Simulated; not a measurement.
# Y2CN2O2: results and run times by method

The system is a crystal of composition Y2CN2O2. A relaxation of cell and atoms at the r²SCAN level (14 atoms, 6×6×2 k mesh) finished in 98 s, on 1 thread of a virtual AMD Turin (Zen 5). Every run below took under five minutes.

Starting cell: 14 atoms, space group P6_3/mmc, edges of 3.698, 3.698 and 16.338 Å, angles of 90°, 90° and 120°, 13.82 Å³ per atom. Relaxations of cell and atoms, run with an electronic-structure code. Settings: a 6×6×2 k mesh; no spin polarisation.

| Method | Basis | Relaxed volume (Å³/atom) | Gap (eV) | Wall time | Hardware |
| --- | --- | --- | --- | --- | --- |
| PBE-D3(BJ) | PAW, 420 eV | 13.87 | 4.05 | 57 s | 2 threads, Intel Xeon at 2.5 GHz (Skylake/Cascade Lake) |
| r²SCAN | PAW, 500 eV | 13.91 | 4.37 | 98 s | 1 thread, virtual AMD Turin (Zen 5) |

No ratio is drawn from the two times, since the runs differ in hardware and settings.

The r²SCAN run was launched with `dft run input.yaml --threads 1 --pin off --max-ram 3072MiB --backend cpu --events-out ev --progress --plain --runs-dir out`.

Each time is the wall time of a single run on a host shared with other jobs, which makes it rough. The program was a development build of December 2026, and later builds may differ in speed. Gaps are read on the k mesh, which can miss the band edges. The results hold for the settings shown, and need not be converged.
